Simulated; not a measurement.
# How long does r²SCAN take for CCl2FSi?

CCl2FSi has 5 atoms, and is taken here with a charge of +1 and with spin multiplicity 1. A run at the r²SCAN-D4/def2-SVP level (82 basis functions) needed 2.1 s, on 1 thread of an Intel Xeon Platinum 8259CL (Cascade Lake). Every run below took under ten seconds.

Neighbour distances: Si–Cl 1.95 Å, C–Cl 1.64 Å, C–F 1.31 Å. No bond of normal length joins CClF and SiCl, which come within 2.78 Å. Single points, run with an electronic-structure code. Hardware for each run: 1 thread of an Intel Xeon Platinum 8259CL (Cascade Lake).

| Method | Basis | Energy (hartree) | HOMO–LUMO gap (eV) | Wall time | Notes |
| --- | --- | --- | --- | --- | --- |
| r²SCAN-D4 | def2-SVP (82 functions) | −1346.79609 | 2.03 | 2.1 s | no search from other starts |
| HF | STO-3G (37 functions) | −1329.88868 | – | 0.32 s |  |

No ratio is drawn from the two times, since the runs differ in settings.

The r²SCAN-D4/def2-SVP run was launched with `dft run input.yaml --threads 1 --pin off --max-ram 2610MiB --events-out events.jsonl --progress --plain --runs-dir runs`.

Times are wall-clock times, each measured once on a host shared with other jobs, which makes it rough. The times of the program are those of a development build of December 2026. Unless noted, its times include a search for a lower state from other starts. The results hold for the settings shown, and need not be converged.
